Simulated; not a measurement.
# How long does r²SCAN take for C3H7BBrF?

C3H7BBrF has 13 atoms, and is taken here as neutral and with spin multiplicity 1. A run at the r²SCAN-D4/def2-SVP level (137 basis functions) took 6.3 s, on 2 threads of an AMD EPYC (Zen 3).

Neighbour distances include: C–Br 2.03 Å, B–Br 2.07 Å, C–F 1.37 Å, C–C 1.37 Å. No bond of normal length joins C2H4BBr and CH3F, which come within 2.41 Å. Single points, run with an electronic-structure code. Hardware for each run: 2 threads of an AMD EPYC (Zen 3).

| Method | Basis | Energy (hartree) | Wall time | Notes |
| --- | --- | --- | --- | --- |
| r²SCAN-D4 | def2-SVP (137 functions) | −2816.58466 | 6.3 s | no search from other starts |
| HF | STO-3G (50 functions) | −2783.17209 | 1.0 s |  |

No ratio is drawn from the two times, since the runs differ in settings.

The r²SCAN-D4/def2-SVP run was launched with `dft run input.yaml --threads 2 --pin off --max-ram 4350MiB --events-out events.jsonl --progress --plain --runs-dir runs`.

Times are wall-clock times, each measured once on a shared host, where other jobs can slow it. The program was a development build of December 2026, and later builds may differ in speed. Unless noted, its times include a search for a lower state from other starts. The results hold for the settings shown, and need not be converged.
